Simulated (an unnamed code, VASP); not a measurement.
# Timings for KAu2: r²SCAN

The system is a crystal of composition KAu2. A relaxation of cell and atoms at the r²SCAN level (6 atoms, 10×10×10 k mesh) needed 9.5 min in the unnamed code, on 1 thread of an Arm Neoverse V1.

Starting cell: 6 atoms, space group Imma, edges of 6.126 Å, angles of 134.3°, 97.8° and 99.5°, 25.27 Å³ per atom. Relaxation of cell and atoms, computed with the unnamed code. Settings: plane waves to 500 eV with PAW; a 10×10×10 k mesh; no spin polarisation. r²SCAN took 9.5 min on 1 thread of an Arm Neoverse V1. Result: relaxed volume 25.25 Å³/atom, no gap.

Another cell: 6 atoms, space group Imma, edges of 6.057 Å, angles of 134°, 97.3° and 100.3°, 24.50 Å³ per atom. Single point with forces, stress and fields on a grid, run with VASP 6.6.1. Settings: plane waves to 500 eV with PAW (Au, K_sv); a 10×10×10 k mesh; no spin polarisation; PBEsol. Result: no gap, pressure 0.0 GPa, largest force 0.009 eV/Å.

The r²SCAN run was launched with `dft run input.yaml --threads 1 --pin off --max-ram 2560MiB --backend cpu --events-out ev --progress --plain --runs-dir out`.

Times are wall-clock times, each measured once on a host shared with other jobs, which makes it rough. The times of the unnamed code are those of a development build of December 2026. The results hold for the settings shown, and need not be converged.
